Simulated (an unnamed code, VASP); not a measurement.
# The cost of calculations on H2SeO3

The system is a crystal of composition H2SeO3. A relaxation of cell and atoms at the r²SCAN+rVV10 level (6 atoms, 8×8×4 k mesh) finished in 42 min in VASP, with 1 MPI rank on an Intel Xeon.

Starting cell: 6 atoms, space group P-4m2, edges of 3.033, 3.033 and 5.697 Å, angles of 90°, 8.73 Å³ per atom. Relaxation of cell and atoms, computed with VASP 6.6.1. Settings: plane waves to 660 eV with PAW (H, O, Se); an 8×8×4 k mesh; no spin polarisation. r²SCAN+rVV10 took 42 min with 1 MPI rank on an Intel Xeon. Result: relaxed volume 8.65 Å³/atom, no gap.

The time of r²SCAN+rVV10 includes a first relaxation with PBE, which took 7.3 min.

Starting cell: 6 atoms, space group P-4m2, edges of 3.118, 3.118 and 6.841 Å, angles of 90°, 11.09 Å³ per atom. Relaxation of cell and atoms, computed with the unnamed code. Settings: plane waves to 420 eV with PAW; a 6×6×4 k mesh; no spin polarisation; PBEsol. Result: relaxed volume 8.73 Å³/atom, no gap.

Each step of the r²SCAN+rVV10 run was launched with `mpirun -np 1 vasp_std > vasp.out`.

Each time is the wall time of a single run on a shared host, where other jobs can slow it. The unnamed code was a development build of December 2026. The results hold for the settings shown, and need not be converged.
